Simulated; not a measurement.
# What PBE and RPA@PBE cost for Ag3O

Ag3O has 4 atoms, and is taken here with a charge of +1 and with spin multiplicity 5, which need not be its ground state. A run at the RPA@PBE/def2-TZVP level (151 basis functions) needed 8.0 s, on 4 threads of an Arm Neoverse V2, building on an earlier run.

Neighbour distances: Ag–Ag 2.78 Å, Ag–O 2.18 to 2.23 Å. Single points, run with an electronic-structure code. Settings: unrestricted; no search from other starts. Hardware for each run: 4 threads of an Arm Neoverse V2.

| Method | Basis | Energy (hartree) | Correlation energy (hartree) | Wall time | Notes |
| --- | --- | --- | --- | --- | --- |
| PBE-D4 | def2-TZVP (151 functions) | −515.79461 | – | 3.8 s | core potential; started from an earlier run |
| r²SCAN-D4 | def2-TZVP (151 functions) | −515.94013 | – | 8.5 s | core potential; started from an earlier run |
| HF | STO-3G (86 functions) | −15513.48475 | – | 18 s |  |
| B3LYP-D4 | def2-TZVP (151 functions) | −515.98858 | – | 10 s | core potential; started from an earlier run |
| PBE0-D4 | def2-TZVP (151 functions) | −515.72563 | – | 9.5 s | core potential; started from an earlier run |
| r²SCANh-D4 | def2-TZVP (151 functions) | −515.88346 | – | 18 s | core potential; started from an earlier run |
| PBE-QIDH | def2-TZVP (151 functions) | −515.31612 | – | 10 s | 1 frozen orbital; core potential; started from an earlier run |
| RPA@PBE | def2-TZVP (151 functions) | −514.96792 | −2.18230 | 8.0 s | 1 frozen orbital; core potential; started from an earlier run |

No ratio to PBE-D4/def2-TZVP is drawn for the higher levels, because of a start from an earlier run. ⟨S²⟩ of the unrestricted determinant reaches 7.02, against 6.00 for a pure spin state.

The RPA@PBE/def2-TZVP run was launched with `dft run in.yaml --threads 4 --pin off --events-out ev --progress --plain --max-ram 3916MiB`.

Each time is the wall time of a single run on a host shared with other jobs, which makes it rough. The times of the program are those of a development build of December 2026. Results belong to these settings; their convergence is not shown here.
